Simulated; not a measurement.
How long does r²SCAN take for C3H4N2OS?

C3H4N2OS (SMILES CSc1nnco1) has 11 atoms, and is taken here as neutral and with spin multiplicity 1. A run at the r²SCAN-D4/def2-SVP level (122 basis functions) took 2.1 s, on 2 threads of an Intel Xeon at 2.7 GHz.

Neighbour distances include: C–S 1.72 to 1.82 Å, C–O 1.35 Å, N–N 1.35 Å, C–N 1.28 to 1.30 Å. Single points, run with an electronic-structure code. Hardware for each run: 2 threads of an Intel Xeon at 2.7 GHz.

Method     Basis                     Energy (hartree)  Wall time  Notes
r²SCAN-D4  def2-SVP (122 functions)  −699.06391        2.1 s      no search from other starts
HF         STO-3G (43 functions)     −689.02339        0.38 s

No cost ratio is given, since the runs differ in settings.

The r²SCAN-D4/def2-SVP run was launched with:
    dft run input.yaml --threads 2 --pin off --max-ram 4350MiB --events-out events.jsonl --progress --plain --runs-dir runs

Each time is the wall time of a single run on a shared host, where other jobs can slow it. The program was a development build of December 2026, and later builds may differ in speed. Unless noted, its times include a search for a lower state from other starts. Results belong to these settings; their convergence is not shown here.
